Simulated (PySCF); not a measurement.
# Timings for C3H8FS: BLYP, PBE0 and more

C3H8FS (SMILES C[S+](C)CF) has 13 atoms, and is taken here with a charge of +1 and with spin multiplicity 1. An NMR calculation at the PBE0/pcSseg-1 level (132 basis functions) needed 16 s in PySCF, on 1 thread of an Intel Xeon at 2.7 GHz. Every run below took under a minute.

Neighbour distances: C–S 1.81 to 1.85 Å, C–F 1.34 Å, C–H 1.09 Å. NMR calculations, computed with PySCF 2.14.0 (with in-house routines). Settings: density fitting.

| Method | Basis | Mean C shielding (ppm) | Mean H shielding (ppm) | HOMO–LUMO gap (eV) | Wall time | Hardware | Notes |
| --- | --- | --- | --- | --- | --- | --- | --- |
| BLYP | STO-3G (37 functions) | 184.4 | 29.69 | 6.90 | 5.1 s | 1 thread, Intel Xeon at 2.7 GHz | continuum solvent, acetonitrile; also field gradients |
| LC-ωPBE | pcSseg-1 (132 functions) | 142.9 | 27.93 | 14.74 | 9.3 s | 1 thread, Intel Xeon 6975P-C (Granite Rapids) | continuum solvent, acetonitrile |
| PBE0 | pcSseg-1 (132 functions) | 138.4 | 27.89 | 9.51 | 16 s | 1 thread, Intel Xeon at 2.7 GHz | also field gradients |

No ratio to BLYP/STO-3G is drawn for LC-ωPBE/pcSseg-1 or PBE0/pcSseg-1, since the runs differ in hardware or settings.

Each time is the wall time of a single run on a shared host, where other jobs can slow it. Results belong to these settings; their convergence is not shown here.
